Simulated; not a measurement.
# Timings for C2H5BN: PBE, CCSD(T) and more

C2H5BN has 9 atoms, and is taken here with a charge of +1 and with spin multiplicity 1. A run at the CCSD(T)/def2-SVP level (81 basis functions) needed 4.2 s, on 1 thread of an Arm Neoverse V2.

Neighbour distances include: C–N 1.30 Å, B–N 1.32 Å, C–C 1.40 Å, C–H 1.10 Å. Single points, computed with an electronic-structure code. Settings: def2-SVP (81 functions). Hardware for each run: 1 thread of an Arm Neoverse V2.

| Method | Energy (hartree) | Correlation energy (hartree) | Wall time | Notes |
| --- | --- | --- | --- | --- |
| PBE | −158.12977 | – | 1.2 s |  |
| SVWN5 | −156.86826 | – | 0.70 s |  |
| r²SCAN | −158.23760 | – | 2.6 s |  |
| HF | −157.31340 | – | 0.34 s |  |
| B3LYP | −158.34745 | – | 1.6 s |  |
| PBE0-D4 | −158.13944 | – | 1.3 s |  |
| ωB97M-V | −158.24803 | – | 6.0 s |  |
| B2PLYP | −158.15813 | – | 2.4 s | 4 frozen orbitals |
| MP2 | −157.79781 | −0.48440 | 0.76 s | 4 frozen orbitals |
| RPA@PBE | −158.11331 | −0.85153 | 2.7 s | 4 frozen orbitals |
| CCSD(T) | −157.86613 | −0.55272 | 4.2 s | 4 frozen orbitals |

At the same numerical settings on the same kind of machine, r²SCAN took about 2.1 times as long as PBE, ωB97M-V about 4.8 times and B2PLYP about 1.9 times. No ratio to PBE is drawn for MP2, RPA@PBE or CCSD(T), because of different settings or searches for a lower state. MP2 gives 88 % of the correlation energy of CCSD(T).

The CCSD(T) run was launched with `dft run job.yaml --threads 1 --pin off --max-ram 3480MiB --events-out events.jsonl --progress --plain --runs-dir runs`.

Each time is the wall time of a single run on a host shared with other jobs, which makes it rough. The times of the program are those of a development build of December 2026. Unless noted, its times include a search for a lower state from other starts. Results belong to these settings; their convergence is not shown here.
